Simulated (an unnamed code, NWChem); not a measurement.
# What BLYP and CCSD(T) cost for C3H2F4

C3H2F4 (SMILES FC1C(F)C1(F)F) has 9 atoms, and is taken here as neutral and with spin multiplicity 1. A run at the CCSD(T)/def2-TZVPP level (245 basis functions) needed 5.3 min in the unnamed code, on 4 threads of an Arm Neoverse V1.

Neighbour distances: C–F 1.33 to 1.35 Å, C–C 1.49 to 1.51 Å, C–H 1.09 Å. Single points, computed with the unnamed code. Each one ran with 4 threads of an Arm Neoverse V1.

| Method | Basis | Energy (hartree) | Correlation energy (hartree) | HOMO–LUMO gap (eV) | Dipole (D) | Wall time | Notes |
| --- | --- | --- | --- | --- | --- | --- | --- |
| BLYP-D4 | def2-TZVPP (245 functions) | −514.98229 | – | 6.22 | – | 1.8 s |  |
| revPBE-D4 | def2-TZVPP (245 functions) | −514.89735 | – | 6.15 | – | 1.9 s |  |
| B97M-V | def2-TZVPP (245 functions) | −514.90301 | – | 7.00 | – | 9.0 s |  |
| r²SCAN-D4 | def2-TZVPP (245 functions) | −514.81760 | – | 6.82 | 0.82 | 4.8 s | also forces |
| CAM-B3LYP-D4 | def2-TZVPP (245 functions) | −514.90276 | – | 11.55 | – | 3.2 s |  |
| HSE06-D4 | def2-TZVPP (245 functions) | −514.51595 | – | 8.11 | – | 3.0 s |  |
| PBE0-D4 | def2-TZVPP (245 functions) | −514.53826 | – | 8.90 | – | 2.8 s |  |
| B2PLYP | def2-TZVPP (245 functions) | −514.73058 | – | – | – | 5.5 s | 7 frozen orbitals |
| MP2 | def2-QZVPP (459 functions) | −514.27648 | −1.58774 | – | – | 22 s | 7 frozen orbitals |
| RPA@PBE | def2-TZVPP (245 functions) | −514.79364 | −2.21106 | – | – | 6.0 s | 7 frozen orbitals |
| CCSD(T) | def2-TZVPP (245 functions) | −514.19385 | −1.52708 | – | – | 5.3 min | 7 frozen orbitals |

With matching settings and hardware, B2PLYP/def2-TZVPP took about 3.1 times as long as BLYP-D4/def2-TZVPP, RPA@PBE/def2-TZVPP about 3.3 times and CCSD(T)/def2-TZVPP about 180 times. No ratio to BLYP-D4/def2-TZVPP is drawn for r²SCAN-D4/def2-TZVPP or MP2/def2-QZVPP, since the runs differ in settings.

The geometry is the same as above. Single points with forces, computed with NWChem 7.3.0.

| Method | Basis | Energy (hartree) | HOMO–LUMO gap (eV) | Dipole (D) | Hardware | Notes |
| --- | --- | --- | --- | --- | --- | --- |
| r²SCAN | cc-pVDZ | −514.61391 | – | – | 1 thread, Intel Xeon Platinum 8259CL (Cascade Lake) |  |
| B3LYP | 6-31G* (109 functions) | −514.79759 | 8.69 | 0.72 | 1 thread, Intel Xeon 6975P-C (Granite Rapids) | Cartesian functions |

The CCSD(T)/def2-TZVPP run was launched with `dft run in.yaml --threads 4 --pin off --events-out ev --progress --plain --max-ram 10444MiB`.

Each time is the wall time of a single run on a shared host, where other jobs can slow it. The unnamed code was a development build of December 2026, and later builds may differ in speed. Unless noted, its times include a search for a lower state from other starts. The results hold for the settings shown, and need not be converged.
